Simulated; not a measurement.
# CH4BNO at 11 levels of theory: results, times and hardware

CH4BNO has 8 atoms, and is taken here as neutral and with spin multiplicity 1. A run at the CCSD(T)/def2-TZVPP level (180 basis functions) took 27 s, on 2 threads of an AMD EPYC 9B14. Every run below took under a minute.

Neighbour distances include: C–O 1.31 Å, C–N 1.27 Å, B–N 1.67 Å, B–C 1.56 Å. Single points, run with an electronic-structure code. Each run used 2 threads of an AMD EPYC 9B14.

| Method | Basis | Energy (hartree) | Correlation energy (hartree) | HOMO–LUMO gap (eV) | Dipole (D) | Wall time | Notes |
| --- | --- | --- | --- | --- | --- | --- | --- |
| BLYP-D4 | def2-TZVPP (180 functions) | −195.32612 | – | 5.35 | – | 1.2 s |  |
| revPBE-D4 | def2-TZVPP (180 functions) | −195.33266 | – | 5.35 | – | 1.1 s |  |
| B97M-V | def2-TZVPP (180 functions) | −195.34938 | – | 6.03 | – | 4.1 s |  |
| r²SCAN-D4 | def2-TZVPP (180 functions) | −195.26399 | – | 5.85 | 4.51 | 2.5 s | also forces |
| BHLYP-D4 | def2-TZVPP (180 functions) | −195.26652 | – | 9.76 | – | 1.6 s |  |
| HSE06-D4 | def2-TZVPP (180 functions) | −195.13872 | – | 7.00 | – | 1.6 s |  |
| PBE0-D4 | def2-TZVPP (180 functions) | −195.14914 | – | 7.80 | – | 1.6 s |  |
| PBE-QIDH | def2-TZVPP (180 functions) | −195.11282 | – | – | – | 2.6 s | 4 frozen orbitals |
| MP2 | def2-QZVPP (348 functions) | −194.98743 | −0.75593 | – | – | 9.0 s | 4 frozen orbitals |
| RPA@PBE | def2-TZVPP (180 functions) | −195.30661 | −1.12879 | – | – | 3.4 s | 4 frozen orbitals |
| CCSD(T) | def2-TZVPP (180 functions) | −194.97999 | −0.75743 | – | – | 27 s | 4 frozen orbitals |

With matching settings and hardware, PBE-QIDH/def2-TZVPP took about 2.0 times as long as BLYP-D4/def2-TZVPP, RPA@PBE/def2-TZVPP about 2.7 times and CCSD(T)/def2-TZVPP about 22 times. No ratio to BLYP-D4/def2-TZVPP is drawn for r²SCAN-D4/def2-TZVPP or MP2/def2-QZVPP, since the runs differ in settings.

The CCSD(T)/def2-TZVPP run was launched with `dft run in.yaml --threads 2 --pin off --events-out ev --progress --plain --max-ram 4352MiB`.

Each time is the wall time of a single run on a shared host, where other jobs can slow it. The program was a development build of December 2026, and later builds may differ in speed. Unless noted, its times include a search for a lower state from other starts. Results belong to these settings; their convergence is not shown here.
